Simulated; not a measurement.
# GaGeH3O: results and run times by method

GaGeH3O has 6 atoms, and is taken here as neutral and with spin multiplicity 1. A run at the r²SCAN-D4/def2-SVP level (93 basis functions) needed 1.4 s, on 2 threads of an Intel Xeon Platinum 8259CL (Cascade Lake). Every run below took under ten seconds.

Neighbour distances: Ge–O 1.78 Å, Ge–H 1.66 Å, O–H 0.98 Å. No bond of normal length joins Ga, GeH2O and H, which come within 1.77 Å. Single points, run with an electronic-structure code. Each one ran with 2 threads of an Intel Xeon Platinum 8259CL (Cascade Lake).
- r²SCAN-D4 (def2-SVP, 93 functions; no search from other starts): 1.4 s; energy −4078.21158 hartree, HOMO–LUMO gap 1.76 eV
- HF (STO-3G, 44 functions): 1.4 s; energy −4028.02349 hartree

No ratio is drawn from the two times, since the runs differ in settings.

The r²SCAN-D4/def2-SVP run was launched with `dft run input.yaml --threads 2 --pin off --max-ram 4350MiB --events-out events.jsonl --progress --plain --runs-dir runs`.

Times are wall-clock times, each measured once on a host shared with other jobs, which makes it rough. The program was a development build of December 2026, and later builds may differ in speed. Unless noted, its times include a search for a lower state from other starts. Results belong to these settings; their convergence is not shown here.
